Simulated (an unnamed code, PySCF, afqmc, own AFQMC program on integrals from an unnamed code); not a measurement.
How long does full CI take for HO?

HO has 2 atoms, and is taken here with a charge of +1 and with spin multiplicity 3, which need not be its ground state. A run at the full CI/aug-cc-pVDZ level (32 basis functions) finished in 32 s in the unnamed code, on 1 thread of an Arm Neoverse V1.

Neighbour distances: O–H 1.04 Å. Single points, run with the unnamed code.

Method               Basis                       Energy (hartree)  Correlation energy (hartree)  Wall time  Hardware                                            Notes
PBE                  aug-cc-pVTZ (69 functions)  −75.19790         –                             0.42 s     1 thread, AMD EPYC 7R13 (Zen 3)                     unrestricted
r²SCAN               aug-cc-pVTZ (69 functions)  −75.24924         –                             0.79 s     1 thread, AMD EPYC 7R13 (Zen 3)                     unrestricted
HF                   aug-cc-pVTZ (69 functions)  −75.00401         –                             0.12 s     1 thread, AMD EPYC 7R13 (Zen 3)                     unrestricted
B3LYP                aug-cc-pVTZ (69 functions)  −75.28149         –                             0.48 s     1 thread, AMD EPYC 7R13 (Zen 3)                     unrestricted
PBE0                 aug-cc-pVTZ (69 functions)  −75.20719         –                             0.39 s     1 thread, AMD EPYC 7R13 (Zen 3)                     unrestricted
ωB97M-V              aug-cc-pVTZ (69 functions)  −75.26165         –                             1.1 s      1 thread, AMD EPYC 7R13 (Zen 3)                     unrestricted
B2PLYP               aug-cc-pVTZ (69 functions)  −75.23923         –                             0.60 s     1 thread, AMD EPYC 7R13 (Zen 3)                     1 frozen orbital; unrestricted
RPA@PBE              aug-cc-pVTZ (69 functions)  −75.27243         −0.27605                      0.54 s     1 thread, AMD EPYC 7R13 (Zen 3)                     1 frozen orbital; unrestricted
FIC-NEVPT4(SD)(4,6)  def2-SVP (19 functions)     −75.08607         –                             0.84 s     1 thread, Arm Neoverse V1                           frozen core; restricted open-shell; scalar-relativistic
CCSD(T)              aug-cc-pVTZ (69 functions)  −75.17145         −0.16743                      1.0 s      1 thread, AMD EPYC 7R13 (Zen 3)                     1 frozen orbital; unrestricted
CCSDT(Q)             aug-cc-pVTZ (69 functions)  −75.17187         −0.16786                      2.0 s      1 × NVIDIA H100 + 5 threads, AMD EPYC 7R13 (Zen 3)  1 frozen orbital; unrestricted
full CI              aug-cc-pVDZ (32 functions)  −75.11820         –                             32 s       1 thread, Arm Neoverse V1                           1 frozen orbital; restricted open-shell

No ratio to PBE/aug-cc-pVTZ is drawn for the higher levels, because of different hardware or settings or searches for a lower state. CCSDT(Q)/aug-cc-pVTZ lies 0.42 millihartree below CCSD(T)/aug-cc-pVTZ.

Neighbour distances at the start: O–H 1.03 Å. Geometry optimisations, computed with the unnamed code. Settings: unrestricted.

Method     Basis                      Energy (hartree)  Correlation energy (hartree)  Wall time  Hardware                                              Notes
PBE-D4     def2-TZVPP (45 functions)  −75.20115         –                             1.2 s      1 thread, Intel Xeon 6975P-C (Granite Rapids)
r²SCAN-D4  def2-TZVPP (45 functions)  −75.25220         –                             2.0 s      1 thread, Intel Xeon 6975P-C (Granite Rapids)
B3LYP-D4   def2-TZVPP (45 functions)  −75.28466         –                             1.1 s      1 thread, Intel Xeon 6975P-C (Granite Rapids)
B2PLYP     def2-TZVPP (45 functions)  −75.24140         –                             2.7 s      1 thread, Intel Xeon 6975P-C (Granite Rapids)         1 frozen orbital
MP2        def2-TZVPP (45 functions)  −75.14974         −0.14221                      1.1 s      1 thread, Intel Xeon 6975P-C (Granite Rapids)         1 frozen orbital
CCSD(T)    cc-pV(T+d)Z                −75.16924         −0.16551                      7.6 s      2 threads, Intel Xeon Platinum 8259CL (Cascade Lake)  1 frozen orbital

No ratio to PBE-D4/def2-TZVPP is drawn for the higher levels, because of different hardware or settings or possibly different numbers of steps.

Another geometry was used too. Neighbour distances: O–H 0.97 Å. Single point, computed with afqmc (an in-house AFQMC program). Settings: cc-pVDZ (19 functions); unrestricted; 6 correlated electrons; integrals made beforehand. AFQMC/CISD (phaseless, with the CISD trial state; statistical error 0.05 millihartree) result: energy −75.10770 hartree.

Neighbour distances: O–H 1.04 Å. Single points, computed with PySCF 2.14.0 (with in-house routines). Settings: unrestricted.

Method         Basis                        Energy (hartree)  Correlation energy (hartree)  Notes
LDA            ma-def2-TZVP (41 functions)  −74.70923         –                             density fitting
r²SCAN-D3(BJ)  ma-def2-TZVP (41 functions)  −75.25129         –                             density fitting
HF             aug-cc-pVTZ (69 functions)   −75.00398         –                             density fitting
PBE0-D3(BJ)    def2-TZVPD (49 functions)    −75.20980         –                             density fitting
MP2            aug-cc-pVTZ (69 functions)   −75.14994         −0.14595                      1 frozen orbital
CCSD(T)        aug-cc-pVTZ (69 functions)   −75.17144         −0.16746                      1 frozen orbital

No ratio to LDA/ma-def2-TZVP is drawn for the higher levels, since the runs differ in hardware or settings. MP2/aug-cc-pVTZ gives 87 % of the correlation energy of CCSD(T)/aug-cc-pVTZ.

The full CI/aug-cc-pVDZ run was launched with:
    dft run in.yaml --threads 1 --pin off --events-out ev --progress --plain --max-ram 2176MiB

Each time is the wall time of a single run on a shared host, where other jobs can slow it. The unnamed code was a development build of December 2026, and later builds may differ in speed. Unless noted, its times include a search for a lower state from other starts. The results hold for the settings shown, and need not be converged.
